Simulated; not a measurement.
# What PBE and HSE06 cost for CaGeS2

The system is a crystal of composition CaGeS2. A run at the HSE06 level (4 atoms, 4×4×4 k mesh) needed 66 s, on 4 threads of an Arm Neoverse N1. Every run below took under five minutes.

Cell: 4 atoms, space group P4/mmm, edges of 4.053, 4.053 and 5.545 Å, angles of 90°, 22.77 Å³ per atom. Single points with forces, stress and bands on a path, computed with an electronic-structure code. Settings: no spin polarisation. Each run used 4 threads of an Arm Neoverse N1.

| Method | Basis | k mesh | Gap (eV) | Pressure (GPa) | Wall time |
| --- | --- | --- | --- | --- | --- |
| PBE | PAW, 420 eV | 6×6×6 | 0.50 | −2.1 | 3.3 s |
| r²SCAN | PAW, 500 eV | 6×6×6 | 0.58 | −2.9 | 7.6 s |
| HSE06 | PAW, 420 eV | 4×4×4 | 0.87 | −2.8 | 66 s |

No ratio to PBE is drawn for r²SCAN or HSE06, since the runs differ in settings.

The HSE06 run was launched with `dft run input.yaml --threads 4 --pin off --max-ram 3686MiB --backend cpu --events-out ev --progress --plain --runs-dir out`.

Times are wall-clock times, each measured once on a host shared with other jobs, which makes it rough. The program was a development build of December 2026, and later builds may differ in speed. Gaps are read on the k mesh, which can miss the band edges. Results belong to these settings; their convergence is not shown here.
